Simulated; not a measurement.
# Timings for MnF4: PBE and r²SCAN

The system is a crystal of composition MnF4. A run at the r²SCAN level (10 atoms, 4×4×4 k mesh) needed 2.0 min, on 1 thread of an Arm Neoverse V1. Every run below took under five minutes.

Cell: 10 atoms, space group P2_1/c, edges of 5.360, 4.602 and 5.248 Å, angles of 90°, 117.2° and 90°, 11.52 Å³ per atom. Single points with forces, stress and populations, run with an electronic-structure code. Settings: a 4×4×4 k mesh; spin-polarised.
- PBE (plane waves to 420 eV with PAW): 18 s on 1 thread of an Intel Xeon 6975P-C (Granite Rapids); gap 0.21 eV, pressure 5.1 GPa, largest force 0.203 eV/Å, net moment 6.00 μB
- r²SCAN (plane waves to 500 eV with PAW): 2.0 min on 1 thread of an Arm Neoverse V1; gap 0.65 eV, pressure −0.8 GPa, largest force 0.275 eV/Å, net moment 6.00 μB

No cost ratio is given, since the runs differ in hardware and settings.

The r²SCAN run was launched with `dft run input.yaml --threads 1 --pin off --max-ram 3072MiB --backend cpu --events-out ev --progress --plain --runs-dir out`.

Each time is the wall time of a single run on a host shared with other jobs, which makes it rough. The times of the program are those of a development build of December 2026. Gaps are read on the k mesh, which can miss the band edges. Some runs may not have reached the lowest state. The results hold for the settings shown, and need not be converged.
